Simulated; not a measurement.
# C5H6BrNS: results and run times by method

C5H6BrNS (SMILES NCc1ccc(Br)s1) has 14 atoms, and is taken here as neutral and with spin multiplicity 1. A run at the CCSD(T)/def2-SVP level (164 basis functions) finished in 66 s, on 4 threads of an Arm Neoverse V2. Every run below took under five minutes.

Neighbour distances include: C–Br 1.88 Å, C–S 1.74 to 1.75 Å, C–N 1.46 Å, C–C 1.37 to 1.51 Å. Single points, computed with an electronic-structure code. Each one ran with 4 threads of an Arm Neoverse V2.
- MP2 (def2-TZVPP, 360 functions; 20 frozen orbitals): 14 s; energy −3218.77128 hartree, correlation energy −1.47102 hartree
- CCSD(T) (def2-SVP, 164 functions; 20 frozen orbitals): 66 s; energy −3217.85859 hartree, correlation energy −1.29199 hartree

No ratio is drawn from the two times, since the runs differ in settings.

Another geometry was used too. Neighbour distances include: C–Br 1.88 Å, C–S 1.73 to 1.74 Å, C–N 1.45 Å, C–C 1.36 to 1.50 Å. Single point, computed with an electronic-structure code. Settings: def2-SVP (164 functions); no search from other starts. r²SCAN-D4 took 2.4 s on 4 threads of an Arm Neoverse V2. Result: energy −3220.42769 hartree.

The CCSD(T)/def2-SVP run was launched with `dft run input.yaml --threads 4 --pin off --max-ram 7830MiB --events-out events.jsonl --progress --plain --runs-dir runs`.

Each time is the wall time of a single run on a host shared with other jobs, which makes it rough. The program was a development build of December 2026, and later builds may differ in speed. Unless noted, its times include a search for a lower state from other starts. The results hold for the settings shown, and need not be converged.
